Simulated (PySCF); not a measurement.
# What M06-L and TPSSh cost for C4HoN4

C4HoN4 has 9 atoms, and is taken here with a charge of −1 and with spin multiplicity 1. A run at the TPSSh level (145 basis functions) finished in 35 s in PySCF, on 4 threads of an Intel Xeon at 2.5 GHz (Skylake/Cascade Lake), building on an earlier run.

Neighbour distances: Ho–C 2.40 Å, C–N 1.17 Å. Single points with forces, run with PySCF 2.14.0. Settings: Ho lcecp-1-SVP with ECP56, C def2-SVP, N def2-SVP (145 functions); density fitting; 10 f electrons in the core, outside the multiplicity; started from an earlier run. Each run used 4 threads of an Intel Xeon at 2.5 GHz (Skylake/Cascade Lake).
- M06-L: 31 s; energy −408.89943 hartree, HOMO–LUMO gap 5.26 eV
- TPSSh: 35 s; energy −408.94798 hartree, HOMO–LUMO gap 6.08 eV

No cost ratio is given, because of a start from an earlier run.

The TPSSh run was launched with `OMP_NUM_THREADS=4 python run.py`.

Each time is the wall time of a single run on a shared host, where other jobs can slow it. Results belong to these settings; their convergence is not shown here.
